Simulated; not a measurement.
# The cost of calculations on ZrSi11N16

The system is a supercell of composition ZrSi11N16 with a charge of −1 per cell. A run at the HSE06 level (28 atoms, 1×1×1 shifted k mesh) needed 29 s, on 8 threads of an Arm Neoverse V1, building on an earlier run. Every run below took under a minute.

Cell: 28 atoms, edges of 7.663, 7.663 and 5.852 Å, angles of 90°, 90° and 120°, 10.63 Å³ per atom. Single points with forces, computed with an electronic-structure code. Settings: a 1×1×1 shifted k mesh; spin-polarised; total moment held. Each run used 8 threads of an Arm Neoverse V1.

| Method | Basis | Gap (eV) | Largest force (eV/Å) | Net moment (μB) | Wall time | Notes |
| --- | --- | --- | --- | --- | --- | --- |
| LDA | PAW (an earlier set), 420 eV | 0.37 | 0.276 | 1.00 | 3.5 s |  |
| PBE | PAW (an earlier set), 550 eV | 0.58 | 0.017 | 1.00 | 4.2 s |  |
| r²SCAN | PAW (an earlier set), 500 eV | 0.86 | 0.404 | 1.00 | 7.9 s |  |
| HSE06 | PAW (an earlier set), 420 eV | 1.66 | 0.336 | 1.00 | 29 s | started from an earlier run; also populations, field gradients and analysis of states |

No ratio to PBE is drawn for r²SCAN or HSE06, since the runs differ in settings. From LDA to HSE06 the gap goes from 0.37 to 1.66 eV.

The HSE06 run was launched with `dft run input.yaml --threads 8 --pin off --max-ram 18841MiB --backend cpu --events-out ev --progress --plain --runs-dir out`.

Each time is the wall time of a single run on a host shared with other jobs, which makes it rough. The times of the program are those of a development build of December 2026. With spin, its times can include a search for a lower state. Gaps lie between the cell's highest filled and lowest empty level on the k mesh. The 1×1×1 mesh is coarse, and a denser one would cost more. The results hold for the settings shown, and need not be converged.
